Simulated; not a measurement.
# Timings for C4H4N2OS: r²SCAN, CCSD(T) and more

C4H4N2OS (SMILES O=Cc1ccnn1S) has 12 atoms, and is taken here as neutral and with spin multiplicity 1. A run at the CCSD(T)/def2-SVP level (136 basis functions) finished in 47 s, on 2 threads of an Arm Neoverse V1. Every run below took under a minute.

Neighbour distances include: N–S 1.73 Å, C–O 1.22 Å, N–N 1.31 Å, C–N 1.34 to 1.37 Å. Single points, computed with an electronic-structure code. Each run used 2 threads of an Arm Neoverse V1.

| Method | Basis | Energy (hartree) | Correlation energy (hartree) | Wall time | Notes |
| --- | --- | --- | --- | --- | --- |
| MP2 | def2-TZVPP (315 functions) | −736.59852 | −1.44003 | 19 s | 12 frozen orbitals |
| CCSD(T) | def2-SVP (136 functions) | −735.87664 | −1.24428 | 47 s | 12 frozen orbitals |

No ratio is drawn from the two times, since the runs differ in settings.

Another geometry was used too. Neighbour distances include: N–S 1.71 Å, C–O 1.22 Å, N–N 1.31 Å, C–N 1.33 to 1.37 Å. Single point, computed with an electronic-structure code. Settings: def2-SVP (136 functions); no search from other starts. r²SCAN-D4 took 3.6 s on 2 threads of an Arm Neoverse V1. Result: energy −737.11489 hartree, HOMO–LUMO gap 3.00 eV.

The CCSD(T)/def2-SVP run was launched with `dft run input.yaml --threads 2 --pin off --max-ram 5220MiB --events-out events.jsonl --progress --plain --runs-dir runs`.

Each time is the wall time of a single run on a shared host, where other jobs can slow it. The times of the program are those of a development build of December 2026. Unless noted, its times include a search for a lower state from other starts. The results hold for the settings shown, and need not be converged.
